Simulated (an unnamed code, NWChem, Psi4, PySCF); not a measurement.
# C3H7Cl at 21 levels of theory: results, times and hardware

C3H7Cl has 11 atoms, and is taken here as neutral and with spin multiplicity 1. A run at the CCSD(T)/cc-pV(Q+d)Z level (439 basis functions) took 20 s in the unnamed code, on one NVIDIA H100 GPU and 2 threads of an AMD EPYC 7R13 (Zen 3).

Neighbour distances: C–Cl 1.79 Å, C–C 1.52 to 1.53 Å, C–H 1.09 Å. Single points, run with the unnamed code.

| Method | Basis | Energy (hartree) | Correlation energy (hartree) | HOMO–LUMO gap (eV) | Wall time | Hardware | Notes |
| --- | --- | --- | --- | --- | --- | --- | --- |
| PBE | cc-pV(Q+d)Z (439 functions) | −578.45350 | – | 6.46 | 3.2 s | 1 × NVIDIA H100 + 2 threads, AMD EPYC 7R13 (Zen 3) |  |
| B97M-V | cc-pV(Q+d)Z (439 functions) | −578.70028 | – | – | 7.0 s | 1 × NVIDIA H100 + 2 threads, AMD EPYC 7R13 (Zen 3) |  |
| r²SCAN | cc-pV(Q+d)Z (439 functions) | −578.70611 | – | – | 3.6 s | 1 × NVIDIA H100 + 2 threads, AMD EPYC 7R13 (Zen 3) |  |
| HF | cc-pV(T+d)Z (227 functions) | −577.24766 | – | – | 8.0 s | 1 thread, AMD EPYC 7R13 (Zen 3) | unrestricted |
| B3LYP | cc-pV(Q+d)Z (439 functions) | −578.83805 | – | – | 4.4 s | 1 × NVIDIA H100 + 2 threads, AMD EPYC 7R13 (Zen 3) |  |
| PBE0 | cc-pV(Q+d)Z (439 functions) | −578.51457 | – | 8.77 | 4.1 s | 1 × NVIDIA H100 + 2 threads, AMD EPYC 7R13 (Zen 3) |  |
| ωB97M-V | cc-pV(Q+d)Z (439 functions) | −578.71737 | – | 12.46 | 8.5 s | 1 × NVIDIA H100 + 2 threads, AMD EPYC 7R13 (Zen 3) |  |
| PBE-QIDH | cc-pV(Q+d)Z (439 functions) | −578.43535 | – | – | 7.5 s | 1 × NVIDIA H100 + 2 threads, AMD EPYC 7R13 (Zen 3) | 8 frozen orbitals |
| RPA@PBE | cc-pV(Q+d)Z (439 functions) | −578.53562 | −1.31600 | – | 7.0 s | 1 × NVIDIA H100 + 2 threads, AMD EPYC 7R13 (Zen 3) | 8 frozen orbitals |
| MRCISD+Q(8,8) | cc-pV(D+d)Z (100 functions) | −577.83160 | – | – | 12 s | 1 × NVIDIA H100 + 2 threads, AMD EPYC 7R13 (Zen 3) | frozen core |
| CCSD(T) | cc-pV(Q+d)Z (439 functions) | −578.11064 | −0.85174 | – | 20 s | 1 × NVIDIA H100 + 2 threads, AMD EPYC 7R13 (Zen 3) | 8 frozen orbitals |
| BCCD(T) | cc-pV(Q+d)Z (439 functions) | −578.11081 | −0.85191 | – | 26 s | 1 × NVIDIA H100 + 2 threads, AMD EPYC 7R13 (Zen 3) | 8 frozen orbitals |
| CCSDT(Q) | cc-pV(D+d)Z (100 functions) | −577.84857 | −0.65054 | – | 38 s | 1 × NVIDIA H100 + 2 threads, AMD EPYC 7R13 (Zen 3) | 8 frozen orbitals |
| CCSDTQ | STO-3G (31 functions) | −571.10595 | −0.22036 | – | 21 s | 1 × NVIDIA H100 + 2 threads, AMD EPYC 7R13 (Zen 3) | 8 frozen orbitals |

No ratio to PBE/cc-pV(Q+d)Z is drawn for the higher levels, because of different settings or a GPU on a shared host.

Another geometry was used too. Neighbour distances: C–Cl 1.79 Å, C–C 1.51 to 1.52 Å, C–H 1.09 to 1.10 Å. Single points, run with Psi4 1.11. Settings: 6-31G* (74 functions).

| Method | Energy (hartree) | Correlation energy (hartree) | HOMO–LUMO gap (eV) | Dipole (D) | Hardware | Notes |
| --- | --- | --- | --- | --- | --- | --- |
| PBE | −578.35028 | – | 6.92 | 2.10 | 1 thread, Intel Xeon Platinum 8375C (Ice Lake) | also forces |
| r²SCAN | −578.60406 | – | 7.54 | 2.21 | 1 thread, Intel Xeon Platinum 8375C (Ice Lake) | also forces |
| HF | −577.16313 | – | 17.12 | 2.34 | 1 thread, AMD EPYC 7R43 (Zen 3) |  |
| PBE0 | −578.41777 | – | 9.52 | 2.18 | 1 thread, Intel Xeon at 2.5 GHz (Skylake/Cascade Lake) | also forces |
| B2PLYP | −578.40501 | – | – | – | 1 thread, Intel Xeon Platinum 8259CL (Cascade Lake) | 8 frozen orbitals; density fitting for correlation |
| MP2 | −577.68247 | −0.51934 | – | – | 1 thread, AMD EPYC 7R43 (Zen 3) | 8 frozen orbitals |
| MP3 | −577.72619 | −0.56306 | – | – | 1 thread, Intel Xeon Platinum 8259CL (Cascade Lake) | 8 frozen orbitals |
| CCSD | −577.73441 | −0.57129 | – | – | 1 thread, AMD EPYC 7R43 (Zen 3) | 8 frozen orbitals |

MP2 gives 91 % of the correlation energy of CCSD.

Another geometry was used too. Neighbour distances: C–Cl 1.79 Å, C–C 1.51 to 1.52 Å, C–H 1.10 Å. Single points, run with PySCF 2.14.0 (with in-house routines). Settings: def2-TZVP (172 functions); density fitting. Each run used 1 thread of an Arm Neoverse V1.

| Method | Energy (hartree) | HOMO–LUMO gap (eV) | Dipole (D) |
| --- | --- | --- | --- |
| PBE-D3(BJ) | −578.44212 | 6.70 | 1.97 |
| r²SCAN-D3(BJ) | −578.68839 | 7.37 | 2.08 |
| HF | −577.23784 | 15.29 | 2.23 |
| B3LYP-D3(BJ) | −578.83071 | 8.61 | 2.02 |

Neighbour distances: C–Cl 1.79 Å, C–C 1.51 to 1.52 Å, C–H 1.09 to 1.10 Å. Single points, run with NWChem 7.3.0.

| Method | Basis | Energy (hartree) | Correlation energy (hartree) | HOMO–LUMO gap (eV) | Dipole (D) | Hardware | Notes |
| --- | --- | --- | --- | --- | --- | --- | --- |
| PBE | def2-SVP (95 functions) | −578.14099 | – | 7.01 | 1.80 | 1 thread, Intel Xeon 6975P-C (Granite Rapids) | also forces |
| r²SCAN | 6-31G* (74 functions) | −578.60413 | – | 7.54 | 2.21 | 1 thread, AMD EPYC 9R14 (Zen 4) | also forces |
| HF | def2-SVP (95 functions) | −576.95318 | – | 16.13 | 2.16 | 1 thread, Intel Xeon 6975P-C (Granite Rapids) | also forces |
| PBE0 | def2-SVP (95 functions) | −578.20847 | – | 9.58 | 1.94 | 1 thread, Intel Xeon 6975P-C (Granite Rapids) | also forces |
| B2PLYP | 6-31G* (74 functions) | −578.40506 | – | – | – | 1 thread, AMD EPYC 7R13 (Zen 3) | 8 frozen orbitals |
| MP2 | 6-31+G* (90 functions) | −577.68925 | −0.52436 | – | – | 1 thread, Intel Xeon 6975P-C (Granite Rapids) | 8 frozen orbitals |
| MP3 | 6-31G* (74 functions) | −577.72619 | −0.56306 | – | – | 1 thread, AMD EPYC 7R13 (Zen 3) | 8 frozen orbitals |
| CCSD(T) | pcseg-1 (95 functions) | −577.75519 | −0.63766 | – | – | 1 thread, Intel Xeon 6975P-C (Granite Rapids) | 8 frozen orbitals |

On like hardware and at like settings, PBE0/def2-SVP took about as long as PBE/def2-SVP. No ratio to PBE/def2-SVP is drawn for the other higher levels, since the runs differ in hardware or settings.

The CCSD(T)/cc-pV(Q+d)Z run was launched with `dft run in.yaml --threads 2 --pin off --events-out ev --progress --plain --max-ram 34560MiB --backend cuda --devices 0, --max-vram 37GiB`.

Times are wall-clock times, each measured once on a shared host, where other jobs can slow it. Other jobs may have used the GPU too. The unnamed code was a development build of December 2026, and later builds may differ in speed. Unless noted, its times include a search for a lower state from other starts. The results hold for the settings shown, and need not be converged.
